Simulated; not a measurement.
How long does CCSD(T) take for Li7H6?

Li7H6 has 13 atoms, and is taken here as neutral and with spin multiplicity 2. A run at the CCSD(T)/def2-TZVP level (134 basis functions) needed 1.7 min, on 2 threads of an Arm Neoverse V2, building on an earlier run. Every run below took under five minutes.

Neighbour distances: Li–Li 2.44 to 2.86 Å, Li–H 1.79 to 1.97 Å. Single points, computed with an electronic-structure code. Settings: unrestricted; no search from other starts. Hardware for each run: 2 threads of an Arm Neoverse V2.

Method     Basis                      Energy (hartree)  Correlation energy (hartree)  Wall time  Notes
PBE-D4     def2-TZVP (134 functions)  −56.14600         –                             3.6 s      started from an earlier run
B97M-V     def2-TZVP (134 functions)  −56.54981         –                             19 s       started from an earlier run
r²SCAN-D4  def2-TZVP (134 functions)  −56.28020         –                             7.5 s      started from an earlier run
HF         6-31G (75 functions)       −55.66067         –                             0.65 s
B3LYP-D4   def2-TZVP (134 functions)  −56.41511         –                             5.0 s      started from an earlier run
BHLYP-D4   def2-TZVP (134 functions)  −56.31926         –                             4.8 s      started from an earlier run
PBE0-D4    def2-TZVP (134 functions)  −56.18374         –                             4.5 s      started from an earlier run
PBE-QIDH   def2-TZVP (134 functions)  −56.18314         –                             5.5 s      no frozen orbitals; started from an earlier run
RPA@PBE    def2-TZVP (134 functions)  −56.50147         −0.83892                      7.0 s      no frozen orbitals; started from an earlier run
CCSD(T)    def2-TZVP (134 functions)  −56.14339         −0.44752                      1.7 min    no frozen orbitals; started from an earlier run

No ratio to PBE-D4/def2-TZVP is drawn for the higher levels, because of different settings or a start from an earlier run.

The CCSD(T)/def2-TZVP run was launched with:
    dft run in.yaml --threads 2 --pin off --events-out ev --progress --plain --max-ram 4352MiB

Times are wall-clock times, each measured once on a host shared with other jobs, which makes it rough. The program was a development build of December 2026, and later builds may differ in speed. The results hold for the settings shown, and need not be converged.
